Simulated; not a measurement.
# How long does r²SCAN take for CH5AlF2Si?

CH5AlF2Si has 10 atoms, and is taken here as neutral and with spin multiplicity 1. A run at the r²SCAN-D4/def2-SVP level (103 basis functions) needed 2.1 s, on 2 threads of an Arm Neoverse V1.

Neighbour distances include: Al–F 1.66 to 1.70 Å, Si–C 1.81 Å, Al–C 2.20 Å, Si–H 1.46 Å. Single points, computed with an electronic-structure code. Each one ran with 2 threads of an Arm Neoverse V1.

| Method | Basis | Energy (hartree) | Wall time | Notes |
| --- | --- | --- | --- | --- |
| r²SCAN-D4 | def2-SVP (103 functions) | −772.31259 | 2.1 s | no search from other starts |
| HF | STO-3G (38 functions) | −761.00852 | 0.16 s |  |

No cost ratio is given, since the runs differ in settings.

The r²SCAN-D4/def2-SVP run was launched with `dft run input.yaml --threads 2 --pin off --max-ram 4350MiB --events-out events.jsonl --progress --plain --runs-dir runs`.

Each time is the wall time of a single run on a host shared with other jobs, which makes it rough. The times of the program are those of a development build of December 2026. Unless noted, its times include a search for a lower state from other starts. The results hold for the settings shown, and need not be converged.
